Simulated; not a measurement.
# AgGeH4SO: results and run times by method

AgGeH4SO has 8 atoms, and is taken here with a charge of +1 and with spin multiplicity 1. A run at the r²SCAN-D4/def2-SVP level (115 basis functions) needed 2.5 s, on 2 threads of an Arm Neoverse V2. Every run below took under ten seconds.

Neighbour distances include: Ag–Ge 2.51 Å, Ge–S 2.18 Å, Ge–H 1.54 Å, S–H 1.33 Å. No bond of normal length joins AgGeH2S and H2O, which come within 2.33 Å. Single points, run with an electronic-structure code. Hardware for each run: 2 threads of an Arm Neoverse V2.

| Method | Basis | Energy (hartree) | Wall time | Notes |
| --- | --- | --- | --- | --- |
| r²SCAN-D4 | def2-SVP (115 functions) | −2699.12125 | 2.5 s | no search from other starts; core potential |
| HF | STO-3G (63 functions) | −7667.51173 | 1.0 s |  |

No ratio is drawn from the two times, since the runs differ in settings.

The r²SCAN-D4/def2-SVP run was launched with `dft run input.yaml --threads 2 --pin off --max-ram 4350MiB --events-out events.jsonl --progress --plain --runs-dir runs`.

Each time is the wall time of a single run on a shared host, where other jobs can slow it. The program was a development build of December 2026, and later builds may differ in speed. Unless noted, its times include a search for a lower state from other starts. The results hold for the settings shown, and need not be converged.
